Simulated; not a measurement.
# Timings for CH7SbSi: r²SCAN, CCSD(T) and more

CH7SbSi has 10 atoms, and is taken here with a charge of +1 and with spin multiplicity 2. A run at the CCSD(T)/def2-SVP level (93 basis functions) finished in 21 s, on 2 threads of an Intel Xeon at 2.7 GHz. Every run below took under a minute.

Neighbour distances include: C–Sb 2.12 Å, Si–C 1.94 Å, Sb–H 1.69 Å, Si–H 1.49 Å. Single points, computed with an electronic-structure code. Settings: unrestricted; core potential. Each one ran with 2 threads of an Intel Xeon at 2.7 GHz.
- MP2 (def2-TZVPP, 221 functions; 10 frozen orbitals): 9.3 s; energy −570.49460 hartree, correlation energy −0.63247 hartree
- CCSD(T) (def2-SVP, 93 functions; 10 frozen orbitals): 21 s; energy −570.11975 hartree, correlation energy −0.41856 hartree

No ratio is drawn from the two times, since the runs differ in settings.

Another geometry was used too. Neighbour distances include: C–Sb 2.15 Å, Si–C 1.96 Å, Sb–H 1.69 Å, Si–H 1.46 to 1.47 Å. Single point, computed with an electronic-structure code. Settings: def2-SVP (93 functions); unrestricted; no search from other starts; core potential. r²SCAN-D4 took 3.0 s on 2 threads of an Intel Xeon at 2.7 GHz. Result: energy −571.63000 hartree.

The CCSD(T)/def2-SVP run was launched with `dft run input.yaml --threads 2 --pin off --max-ram 4350MiB --events-out events.jsonl --progress --plain --runs-dir runs`.

Each time is the wall time of a single run on a host shared with other jobs, which makes it rough. The times of the program are those of a development build of December 2026. Unless noted, its times include a search for a lower state from other starts. The results hold for the settings shown, and need not be converged.
